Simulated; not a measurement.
Timings for Cd: PBE and r²SCAN

The system is a periodic cell of composition Cd. A run at the r²SCAN level (1 atom, 20×20×20 k mesh) finished in 80 s, on 1 thread of an Intel Xeon 6975P-C (Granite Rapids). Every run below took under five minutes.

Cell: 1 atom, edges of 3.056, 3.056 and 3.154 Å, angles of 114.6°, 114.6° and 63.7°, 23.01 Å³ per atom. Single points with forces, stress, bands on a path, DOS, Bader charges and populations, computed with an electronic-structure code. Settings: a 20×20×20 k mesh; no spin polarisation. Hardware for each run: 1 thread of an Intel Xeon 6975P-C (Granite Rapids).

Method  Basis        Gap (eV)  Pressure (GPa)  Wall time  Notes
PBE     PAW, 420 eV  none      0.0             46 s       also fields on a grid
r²SCAN  PAW, 500 eV  none      −2.2            80 s

No cost ratio is given, since the runs differ in settings.

The r²SCAN run was launched with:
    dft run input.yaml --threads 1 --pin off --max-ram 3072MiB --backend cpu --events-out ev --progress --plain --runs-dir out

Times are wall-clock times, each measured once on a host shared with other jobs, which makes it rough. The times of the program are those of a development build of December 2026. Results belong to these settings; their convergence is not shown here.
